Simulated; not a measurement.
# The cost of calculations on CaGeSb2

The system is a crystal of composition CaGeSb2. A run at the HSE06 level (4 atoms, 4×4×2 k mesh) took 62 s, on 4 threads of an Arm Neoverse N1. Every run below took under five minutes.

Cell: 4 atoms, space group P-4m2, edges of 4.373, 4.373 and 7.441 Å, angles of 90°, 35.57 Å³ per atom. Single points with forces, stress and fields on a grid, computed with an electronic-structure code. Settings: plane waves to 420 eV with PAW; a 4×4×2 k mesh; no spin polarisation. Hardware for each run: 4 threads of an Arm Neoverse N1.
- PBE: 3.8 s; no gap, pressure 1.2 GPa, largest force 0.077 eV/Å
- HSE06: 62 s; no gap, pressure 0.1 GPa, largest force 0.076 eV/Å

With matching settings and hardware, HSE06 took about 16 times as long as PBE.

The HSE06 run was launched with `dft run input.yaml --threads 4 --pin off --max-ram 3686MiB --backend cpu --events-out ev --progress --plain --runs-dir out`.

Each time is the wall time of a single run on a shared host, where other jobs can slow it. The times of the program are those of a development build of December 2026. Results belong to these settings; their convergence is not shown here.
